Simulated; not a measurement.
# C4H6O3S at 3 levels of theory: results, times and hardware

C4H6O3S (SMILES O=C(O)C1CCS1=O) has 14 atoms, and is taken here as neutral and with spin multiplicity 1. A run at the CCSD(T)/def2-SVP level (146 basis functions) took 50 s, on 4 threads of an Arm Neoverse V1. Every run below took under a minute.

Neighbour distances include: S–O 1.51 Å, C–S 1.89 to 1.97 Å, C–O 1.22 to 1.35 Å, C–C 1.50 to 1.54 Å. Single points, run with an electronic-structure code. Each run used 4 threads of an Arm Neoverse V1.
- MP2 (def2-TZVPP, 343 functions; 12 frozen orbitals): 13 s; energy −778.74637 hartree, correlation energy −1.55047 hartree
- CCSD(T) (def2-SVP, 146 functions; 12 frozen orbitals): 50 s; energy −777.91117 hartree, correlation energy −1.32857 hartree

No cost ratio is given, since the runs differ in settings.

Another geometry was used too. Neighbour distances include: S–O 1.45 Å, C–S 1.86 to 1.90 Å, C–O 1.20 to 1.34 Å, C–C 1.49 to 1.53 Å. Single point, run with an electronic-structure code. Settings: def2-SVP (146 functions); no search from other starts. r²SCAN-D4 took 2.4 s on 4 threads of an Arm Neoverse V1. Result: energy −779.21827 hartree.

The CCSD(T)/def2-SVP run was launched with `dft run input.yaml --threads 4 --pin off --max-ram 7830MiB --events-out events.jsonl --progress --plain --runs-dir runs`.

Times are wall-clock times, each measured once on a shared host, where other jobs can slow it. The program was a development build of December 2026, and later builds may differ in speed. Unless noted, its times include a search for a lower state from other starts. Results belong to these settings; their convergence is not shown here.
